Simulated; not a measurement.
Timings for ZrPb2O4: PBE and r²SCAN

The system is a crystal of composition ZrPb2O4. A run at the r²SCAN level (7 atoms, 12×12×12 k mesh) took 75 s, on 1 thread of an Intel Xeon Platinum 8488C (Sapphire Rapids).

Starting cell: 7 atoms, space group R-3m, edges of 8.788 Å, angles of 26°, 16.38 Å³ per atom. Relaxation of cell and atoms, run with an electronic-structure code. Settings: plane waves to 420 eV with PAW; a 6×6×6 k mesh; no spin polarisation. PBE took 73 s on 1 thread of an Intel Xeon Platinum 8488C (Sapphire Rapids). Result: relaxed volume 17.58 Å³/atom, gap 1.98 eV.

Another cell: 7 atoms, space group R-3m, edges of 10.086 Å, angles of 21.9°, 17.88 Å³ per atom. Single point with forces and stress, computed with an electronic-structure code. Settings: plane waves to 500 eV with PAW; a 12×12×12 k mesh; no spin polarisation. r²SCAN took 75 s on 1 thread of an Intel Xeon Platinum 8488C (Sapphire Rapids). Result: gap 2.35 eV, pressure −3.3 GPa, largest force 0.394 eV/Å.

The r²SCAN run was launched with:
    dft run input.yaml --threads 1 --pin off --max-ram 2560MiB --backend cpu --events-out ev --progress --plain --runs-dir out

Times are wall-clock times, each measured once on a shared host, where other jobs can slow it. The times of the program are those of a development build of December 2026. Gaps are read on the k mesh, which can miss the band edges. Results belong to these settings; their convergence is not shown here.
